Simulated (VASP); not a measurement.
# Timings for ErH: PBE and r²SCAN

The system is a crystal of composition ErH. A run at the r²SCAN level (2 atoms, 9×9×9 k mesh) finished in 4.8 min in VASP, with 1 MPI rank on an Intel Xeon. Every run below took under ten minutes.

Cell: 2 atoms, space group Fm-3m, edges of 3.445 Å, angles of 60°, 14.45 Å³ per atom. Single points, run with VASP 6.6.1. Settings: a 9×9×9 k mesh.
- PBE (plane waves to 600 eV with PAW (Er, H); no spin polarisation): 34 s with 1 MPI rank on an Intel Xeon Platinum 8375C (Ice Lake); no gap, pressure −0.1 GPa
- r²SCAN (plane waves to 800 eV with PAW (Er, H); spin-polarised; also populations): 4.8 min with 1 MPI rank on an Intel Xeon; no gap, pressure 0.0 GPa, net moment 2.56 μB

No cost ratio is given, since the runs differ in hardware and settings. The time of r²SCAN includes a first step with PBE, which took 1.8 min.

Each step of the r²SCAN run was launched with `mpirun -np 1 vasp_std > vasp.out`.

Times are wall-clock times, each measured once on a shared host, where other jobs can slow it. Some runs may not have reached the lowest state. The results hold for the settings shown, and need not be converged.
